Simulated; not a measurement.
The cost of calculations on CH4LiNSi

CH4LiNSi has 8 atoms, and is taken here as neutral and with spin multiplicity 1. A run at the CCSD(T)/def2-TZVPP level (179 basis functions) took 20 s, on 2 threads of an Intel Xeon 6975P-C (Granite Rapids). Every run below took under a minute.

Neighbour distances include: Si–C 1.78 Å, Li–Si 2.40 Å, C–N 1.47 Å, Li–N 1.92 Å. Single points, run with an electronic-structure code. Settings: def2-TZVPP (179 functions). Hardware for each run: 2 threads of an Intel Xeon 6975P-C (Granite Rapids).

Method     Energy (hartree)  Correlation energy (hartree)  HOMO–LUMO gap (eV)  Wall time  Notes
PBE-D4     −392.00499        –                             –                   2.0 s
r²SCAN-D4  −392.20231        –                             –                   3.1 s
B3LYP-D4   −392.33068        –                             –                   2.1 s
PBE0-D4    −392.03962        –                             4.32                2.1 s
ωB97M-V    −392.21812        –                             –                   7.0 s
CCSD(T)    −391.63139        −0.60628                      –                   20 s       7 frozen orbitals

With matching settings and hardware, r²SCAN-D4 took about 1.6 times as long as PBE-D4, ωB97M-V about 3.6 times and CCSD(T) about 10 times.

The CCSD(T) run was launched with:
    dft run in.yaml --threads 2 --pin off --events-out ev --progress --plain --max-ram 4352MiB

Times are wall-clock times, each measured once on a host shared with other jobs, which makes it rough. The program was a development build of December 2026, and later builds may differ in speed. Unless noted, its times include a search for a lower state from other starts. The results hold for the settings shown, and need not be converged.
